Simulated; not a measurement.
# C2H6Cl4N2Sn2 at 3 levels of theory: results, times and hardware

C2H6Cl4N2Sn2 has 16 atoms, and is taken here with a charge of +1 and with spin multiplicity 2. A run at the PBE0-D4/def2-TZVP level (408 basis functions) finished in 12 s, on one NVIDIA H100 GPU and 2 threads of an AMD EPYC 7R13 (Zen 3). Every run below took under a minute.

Neighbour distances include: Sn–Sn 3.02 Å, Sn–Cl 2.34 to 2.35 Å, Sn–N 2.04 Å, C–N 1.45 Å. Single points, computed with an electronic-structure code. Settings: def2-TZVP (408 functions); unrestricted; no search from other starts; density fitting; core potential. Hardware for each run: one NVIDIA H100 GPU and 2 threads of an AMD EPYC 7R13 (Zen 3).
- LDA (started from an earlier run): 8.5 s; energy −2450.50594 hartree
- PBE-D4 (started from an earlier run): 8.5 s; energy −2457.77786 hartree
- PBE0-D4: 12 s; energy −2457.93756 hartree

No ratio to PBE-D4 is drawn for PBE0-D4, since the runs differ in settings.

The PBE0-D4 run was launched with `dft run in.yaml --threads 2 --pin off --events-out ev --progress --plain --max-ram 32768MiB --backend cuda --devices 0, --max-vram 18GiB`.

Each time is the wall time of a single run on a shared host, where other jobs can slow it. Other jobs may have used the GPU too. The program was a development build of December 2026, and later builds may differ in speed. Results belong to these settings; their convergence is not shown here.
